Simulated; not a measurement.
# Timings for In6N6H18: PBE and PBE0

In6N6H18 has 30 atoms, and is taken here as neutral and with spin multiplicity 3, which need not be its ground state. A run at the PBE0-D4/def2-TZVP level (594 basis functions) finished in 11 s, on one NVIDIA H100 GPU and 2 threads of an AMD EPYC 7R13 (Zen 3). Every run below took under a minute.

Neighbour distances: In–N 2.13 to 2.24 Å, In–H 1.74 to 1.78 Å, N–H 1.03 to 1.04 Å. Single points, run with an electronic-structure code. Settings: def2-TZVP (594 functions); unrestricted; no search from other starts; density fitting; core potential. Each run used one NVIDIA H100 GPU and 2 threads of an AMD EPYC 7R13 (Zen 3).

| Method | Energy (hartree) | Wall time | Notes |
| --- | --- | --- | --- |
| PBE-D4 | −1479.94497 | 11 s | started from an earlier run |
| PBE0-D4 | −1479.93749 | 11 s |  |

No cost ratio is given, since the runs differ in settings.

The PBE0-D4 run was launched with `dft run in.yaml --threads 2 --pin off --events-out ev --progress --plain --max-ram 20480MiB --backend cuda --devices 0, --max-vram 18GiB`.

Times are wall-clock times, each measured once on a host shared with other jobs, which makes it rough. Other jobs may have used the GPU too. The program was a development build of December 2026, and later builds may differ in speed. The results hold for the settings shown, and need not be converged.
